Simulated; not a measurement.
# What HF and r²SCAN cost for SbN2H4OCl

SbN2H4OCl (SMILES N[O][Sb]([NH2])[Cl]) has 9 atoms, and is taken here as neutral and with spin multiplicity 1. A run at the r²SCAN-D4/def2-SVP level (106 basis functions) finished in 2.5 s, on 2 threads of an Arm Neoverse V2. Every run below took under ten seconds.

Neighbour distances include: Sb–Cl 2.39 Å, Sb–O 2.02 Å, Sb–N 2.00 Å, N–O 1.42 Å. Single points, run with an electronic-structure code. Each run used 2 threads of an Arm Neoverse V2.

| Method | Basis | Energy (hartree) | HOMO–LUMO gap (eV) | Wall time | Notes |
| --- | --- | --- | --- | --- | --- |
| r²SCAN-D4 | def2-SVP (106 functions) | −887.25788 | 3.96 | 2.5 s | no search from other starts; core potential |
| HF | STO-3G (55 functions) | −6889.61757 | – | 0.46 s |  |

No ratio is drawn from the two times, since the runs differ in settings.

The r²SCAN-D4/def2-SVP run was launched with `dft run input.yaml --threads 2 --pin off --max-ram 4350MiB --events-out events.jsonl --progress --plain --runs-dir runs`.

Each time is the wall time of a single run on a shared host, where other jobs can slow it. The program was a development build of December 2026, and later builds may differ in speed. Unless noted, its times include a search for a lower state from other starts. The results hold for the settings shown, and need not be converged.
